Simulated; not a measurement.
# C4H8Cu at 3 levels of theory: results, times and hardware

C4H8Cu has 13 atoms, and is taken here with a charge of −1 and with spin multiplicity 1. A run at the PBE0-D4/def2-TZVPD level (268 basis functions) finished in 6.0 s, on 4 threads of an Arm Neoverse V1.

Neighbour distances: Cu–C 2.05 Å, C–C 1.41 Å, C–H 1.10 Å. Single points, computed with an electronic-structure code. Settings: def2-TZVPD (268 functions); no search from other starts. Each run used 4 threads of an Arm Neoverse V1.
- PBE-D4 (started from an earlier run): 4.0 s; energy −1797.34333 hartree, HOMO–LUMO gap 1.40 eV
- r²SCAN-D4 (started from an earlier run): 9.0 s; energy −1797.68416 hartree, HOMO–LUMO gap 1.91 eV
- PBE0-D4: 6.0 s; energy −1797.34378 hartree, HOMO–LUMO gap 2.55 eV

No ratio to PBE-D4 is drawn for r²SCAN-D4 or PBE0-D4, because of different settings or a start from an earlier run. The highest filled level lies above zero in at least one run, where the extra charge is then held only by the finite basis.

The PBE0-D4 run was launched with `dft run in.yaml --threads 4 --pin off --events-out ev --progress --plain --max-ram 8704MiB`.

Each time is the wall time of a single run on a shared host, where other jobs can slow it. The times of the program are those of a development build of December 2026. The results hold for the settings shown, and need not be converged.
